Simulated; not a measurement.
# LuSb: results and run times by method

The system is a crystal of composition LuSb. A run at the r²SCAN level (2 atoms, 10×10×8 k mesh) needed 15 s, on 2 threads of an Arm Neoverse V2. Every run below took under five minutes.

Cell: 2 atoms, space group P-6m2, edges of 4.206, 4.206 and 3.823 Å, angles of 90°, 90° and 120°, 29.28 Å³ per atom. Single points with forces, stress and populations, computed with an electronic-structure code. Settings: a 10×10×8 k mesh; no spin polarisation. Each one ran with 2 threads of an Arm Neoverse V2.
- LDA (plane waves to 420 eV with PAW): 6.5 s; no gap, pressure −4.8 GPa
- PBEsol (plane waves to 420 eV with PAW): 6.5 s; no gap, pressure −2.7 GPa
- r²SCAN (plane waves to 500 eV with PAW; also fields on a grid): 15 s; no gap, pressure −0.6 GPa

No ratio to LDA is drawn for r²SCAN, since the runs differ in settings.

Starting cell: 2 atoms, space group P-6m2, edges of 4.221, 4.221 and 3.803 Å, angles of 90°, 90° and 120°, 29.34 Å³ per atom. Relaxation at fixed volume, computed with an electronic-structure code. Settings: plane waves to 500 eV with PAW; a 10×10×10 k mesh; no spin polarisation. r²SCAN took 59 s on 2 threads of an Arm Neoverse V2. Result: no gap.

The r²SCAN (single point) run was launched with `dft run input.yaml --threads 2 --pin off --max-ram 2662MiB --backend cpu --events-out ev --progress --plain --runs-dir out`.

Each time is the wall time of a single run on a shared host, where other jobs can slow it. The program was a development build of December 2026, and later builds may differ in speed. Results belong to these settings; their convergence is not shown here.
